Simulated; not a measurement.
What PBE and B2PLYP cost for Br2

Br2 has 2 atoms, and is taken here with a charge of +1 and with spin multiplicity 6, which need not be its ground state. A run at the B2PLYP/def2-QZVPP level (178 basis functions) finished in 90 s, on 1 thread of an Arm Neoverse V1. Every run below took under five minutes.

Neighbour distances: Br–Br 2.61 Å. Single points, computed with an electronic-structure code. Settings: def2-QZVPP (178 functions); unrestricted. Hardware for each run: 1 thread of an Arm Neoverse V1.

Method   Energy (hartree)  Wall time  Notes
BLYP     −5147.60612       43 s
PBE      −5146.77505       59 s
B97M-V   −5146.59159       3.7 min
r²SCAN   −5147.49125       2.9 min
HF       −5144.09518       2.5 min
B3LYP    −5147.58143       66 s
PBE0     −5146.92803       1.7 min
ωB97M-V  −5147.21604       3.4 min
B2PLYP   −5146.68316       90 s       28 frozen orbitals

No ratio to PBE is drawn for the higher levels, because of searches for a lower state.

The B2PLYP run was launched with:
    dft run in.yaml --threads 1 --pin off --events-out ev --progress --plain --max-ram 2393MiB

Times are wall-clock times, each measured once on a host shared with other jobs, which makes it rough. The times of the program are those of a development build of December 2026. Unless noted, its times include a search for a lower state from other starts. The results hold for the settings shown, and need not be converged.
